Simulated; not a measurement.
# W2N2 at 5 levels of theory: results, times and hardware

W2N2 has 4 atoms, and is taken here as neutral and with spin multiplicity 1. A run at the PBE0-D4/def2-TZVP level (142 basis functions) took 4.1 s, on 2 threads of an Arm Neoverse V1, building on an earlier run. Every run below took under a minute.

Neighbour distances: W–W 2.17 Å, W–N 1.95 to 2.86 Å, N–N 1.31 Å. Single points, run with an electronic-structure code. Settings: def2-TZVP (142 functions); no search from other starts; core potential; started from an earlier run. Hardware for each run: 2 threads of an Arm Neoverse V1.

| Method | Energy (hartree) | HOMO–LUMO gap (eV) | Dipole (D) | Wall time | Notes |
| --- | --- | --- | --- | --- | --- |
| PBE-D4 | −243.54752 | 0.14 | 3.10 | 3.6 s | also forces |
| revPBE-D4 | −243.70789 | 0.18 | – | 3.2 s |  |
| r²SCAN-D4 | −243.55675 | 0.48 | – | 7.0 s |  |
| LC-ωPBE | −243.38633 | 5.95 | – | 11 s |  |
| PBE0-D4 | −243.38423 | 1.76 | – | 4.1 s |  |

No ratio to PBE-D4 is drawn for r²SCAN-D4, LC-ωPBE or PBE0-D4, since the runs differ in settings.

The PBE0-D4 run was launched with `dft run in.yaml --threads 2 --pin off --events-out ev --progress --plain --max-ram 4352MiB`.

Each time is the wall time of a single run on a host shared with other jobs, which makes it rough. The times of the program are those of a development build of December 2026. The results hold for the settings shown, and need not be converged.
